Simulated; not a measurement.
# In32O47 at 5 levels of theory: results, times and hardware

The system is a supercell of composition In32O47. A run at the HSE06 level (79 atoms, 1×1×1 shifted k mesh) took 25 s, on one NVIDIA GB200 GPU and 8 threads of an Arm Neoverse V2. Every run below took under a minute.

Cell: 79 atoms, edges of 10.161 Å, angles of 90°, 13.28 Å³ per atom. Single points with forces, populations and analysis of states, computed with an electronic-structure code. Settings: a 1×1×1 shifted k mesh; no spin polarisation; symmetry off.

| Method | Basis | Gap (eV) | Largest force (eV/Å) | Wall time | Hardware |
| --- | --- | --- | --- | --- | --- |
| LDA | PAW, 420 eV | 0.99 | 0.226 | 3.7 s | 1 × NVIDIA H100 + 4 threads, AMD EPYC 7R13 (Zen 3) |
| PBE | PAW, 420 eV | 1.01 | 0.291 | 3.5 s | 1 × NVIDIA H100 + 4 threads, AMD EPYC 7R13 (Zen 3) |
| r²SCAN | PAW, 500 eV | 1.07 | 0.324 | 6.0 s | 1 × NVIDIA H100 + 4 threads, AMD EPYC 7R13 (Zen 3) |
| HSE06 | PAW, 420 eV | 1.35 | 0.322 | 25 s | 1 × NVIDIA GB200 + 8 threads, Arm Neoverse V2 |
| PBE0 | PAW, 420 eV | 2.00 | 0.378 | 40 s | 1 × NVIDIA H100 + 4 threads, AMD EPYC 7R13 (Zen 3) |

No ratio to PBE is drawn for r²SCAN, HSE06 or PBE0, because of different hardware or settings or a GPU on a shared host. The gap is 0.34 eV wider with HSE06 than with PBE. At one k point in this cell, the results of HSE06 and PBE0 may be off.

The HSE06 run was launched with `dft run in.yaml --threads 8 --pin off --max-ram 118750MiB --runs-dir r --events-out ev --progress --plain --backend cuda --devices 0, --max-vram 170GiB`.

Each time is the wall time of a single run on a shared host, where other jobs can slow it. Other jobs may have used the GPU too. The program was a development build of December 2026, and later builds may differ in speed. Gaps lie between the cell's highest filled and lowest empty level on the k mesh. Results belong to these settings; their convergence is not shown here.
